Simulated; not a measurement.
# The cost of calculations on Ti3Si3

Ti3Si3 has 6 atoms, and is taken here as neutral and with spin multiplicity 1. A run at the RPA@PBE/def2-TZVP level (246 basis functions) took 63 s, on 4 threads of an AMD EPYC 7B13 (Zen 3), building on an earlier run.

Neighbour distances: Ti–Ti 2.40 to 3.02 Å, Ti–Si 2.41 to 2.54 Å, Si–Si 2.46 Å. Single points, run with an electronic-structure code. Settings: no search from other starts. Each run used 4 threads of an AMD EPYC 7B13 (Zen 3).

| Method | Basis | Energy (hartree) | Correlation energy (hartree) | HOMO–LUMO gap (eV) | Dipole (D) | Wall time | Notes |
| --- | --- | --- | --- | --- | --- | --- | --- |
| PBE-D4 | def2-TZVP (246 functions) | −3415.77376 | – | 0.15 | – | 6.5 s | started from an earlier run |
| revPBE-D4 | def2-TZVP (246 functions) | −3416.40197 | – | 0.18 | – | 5.0 s | started from an earlier run |
| r²SCAN-D4 | def2-TZVP (246 functions) | −3416.64345 | – | 0.39 | 3.46 | 14 s | started from an earlier run; also forces |
| HF | 6-31G (120 functions) | −3411.37498 | – | 5.89 | – | 3.8 s |  |
| B3LYP-D4 | 6-31G (120 functions) | −3416.53734 | – | 1.75 | – | 5.5 s |  |
| HSE06-D4 | def2-TZVP (246 functions) | −3415.76573 | – | 1.31 | – | 12 s | started from an earlier run |
| PBE0-D4 | def2-TZVP (246 functions) | −3415.80678 | – | 2.07 | – | 12 s | started from an earlier run |
| MP2 | def2-TZVP (246 functions) | −3413.27108 | −1.55585 | – | – | 65 s | 30 frozen orbitals; started from an earlier run |
| RPA@PBE | def2-TZVP (246 functions) | −3413.92435 | −2.47641 | – | – | 63 s | 30 frozen orbitals; started from an earlier run |

At the same numerical settings on the same kind of machine, B3LYP-D4/6-31G took about 1.5 times as long as HF/6-31G. No ratio to HF/6-31G is drawn for the other higher levels, since the runs differ in settings.

The RPA@PBE/def2-TZVP run was launched with `dft run in.yaml --threads 4 --pin off --events-out ev --progress --plain --max-ram 4787MiB`.

Each time is the wall time of a single run on a shared host, where other jobs can slow it. The times of the program are those of a development build of December 2026. The results hold for the settings shown, and need not be converged.
